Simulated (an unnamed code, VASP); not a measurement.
The cost of calculations on Ba2Cu

The system is a crystal of composition Ba2Cu. A relaxation of cell and atoms at the r²SCAN level (6 atoms, 8×8×8 k mesh) finished in 1.7 min in the unnamed code, on 1 thread of an AMD EPYC 9R45 (Zen 5).

Starting cell: 6 atoms, space group Fd-3m, edges of 6.394 Å, angles of 60°, 30.80 Å³ per atom. Relaxation of cell and atoms, computed with the unnamed code. Settings: plane waves to 500 eV with PAW; an 8×8×8 k mesh; no spin polarisation. r²SCAN took 1.7 min on 1 thread of an AMD EPYC 9R45 (Zen 5). Result: relaxed volume 39.86 Å³/atom, no gap.

Starting cell: 6 atoms, space group Fd-3m, edges of 7.099 Å, angles of 60°, 42.17 Å³ per atom. Relaxation of cell and atoms, run with VASP 6.6.1. Settings: plane waves to 600 eV with PAW (Ba_sv, Cu); an 8×8×8 k mesh; no spin polarisation; PBE with 1 MPI rank on an Intel Xeon. Result: relaxed volume 44.94 Å³/atom, no gap.

The r²SCAN run was launched with:
    dft run input.yaml --threads 1 --pin off --max-ram 2560MiB --backend cpu --events-out ev --progress --plain --runs-dir out

Each time is the wall time of a single run on a host shared with other jobs, which makes it rough. The times of the unnamed code are those of a development build of December 2026. The results hold for the settings shown, and need not be converged.
